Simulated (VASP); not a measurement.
The cost of calculations on ThCd2

The system is a crystal of composition ThCd2. A run at the r²SCAN level (3 atoms, 8×8×10 k mesh) needed 11 min in VASP, with 1 MPI rank on an Intel Xeon Platinum 8375C (Ice Lake).

Cell: 3 atoms, space group P6/mmm, edges of 4.423, 4.423 and 4.789 Å, angles of 90°, 90° and 120°, 27.05 Å³ per atom. Single points with forces and stress, computed with VASP 6.6.1. Settings: plane waves to 500 eV with PAW (Cd, Th); a 6×6×4 k mesh; no spin polarisation. Each run used 1 MPI rank on an AMD EPYC (Zen 5).

Method  Gap (eV)  Pressure (GPa)  Wall time
PBE     none      4.8             25 s
PBEsol  none      1.1             27 s

Another cell: 3 atoms, space group P6/mmm, edges of 5.107, 5.107 and 3.418 Å, angles of 90°, 90° and 120°, 25.74 Å³ per atom. Single point with forces and stress, computed with VASP 6.6.1. Settings: plane waves to 800 eV with PAW (Cd, Th); an 8×8×10 k mesh; no spin polarisation. r²SCAN took 11 min with 1 MPI rank on an Intel Xeon Platinum 8375C (Ice Lake). Result: no gap, pressure −0.8 GPa.

The time of r²SCAN includes a first step with PBE, which took 2.8 min.

Each step of the r²SCAN run was launched with:
    mpirun -np 1 vasp_std > vasp.out

Times are wall-clock times, each measured once on a host shared with other jobs, which makes it rough. The results hold for the settings shown, and need not be converged.
